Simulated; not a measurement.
# How long does r²SCAN take for Ru2FeGe?

The system is a crystal of composition Ru2FeGe. A relaxation of cell and atoms at the r²SCAN level (4 atoms, 14×14×14 k mesh) took 5.9 min, on 1 thread of an Arm Neoverse V2.

Starting cell: 4 atoms, space group Fm-3m, edges of 4.243 Å, angles of 60°, 13.51 Å³ per atom. Relaxations of cell and atoms, computed with an electronic-structure code. Further output: populations. Settings: a 14×14×14 k mesh; spin-polarised.

| Method | Basis | Relaxed volume (Å³/atom) | Gap (eV) | Net moment (μB) | Wall time | Hardware |
| --- | --- | --- | --- | --- | --- | --- |
| PBE | PAW, 420 eV | 13.49 | none | 4.00 | 55 s | 1 thread, Intel Xeon Platinum 8488C (Sapphire Rapids) |
| r²SCAN | PAW, 500 eV | 13.23 | none | 4.17 | 5.9 min | 1 thread, Arm Neoverse V2 |

No ratio is drawn from the two times, since the runs differ in hardware and settings.

The r²SCAN run was launched with `dft run input.yaml --threads 1 --pin off --max-ram 2560MiB --backend cpu --events-out ev --progress --plain --runs-dir out`.

Each time is the wall time of a single run on a host shared with other jobs, which makes it rough. The program was a development build of December 2026, and later builds may differ in speed. With spin, its times can include a search for a lower state. Some runs may not have reached the lowest state. Results belong to these settings; their convergence is not shown here.
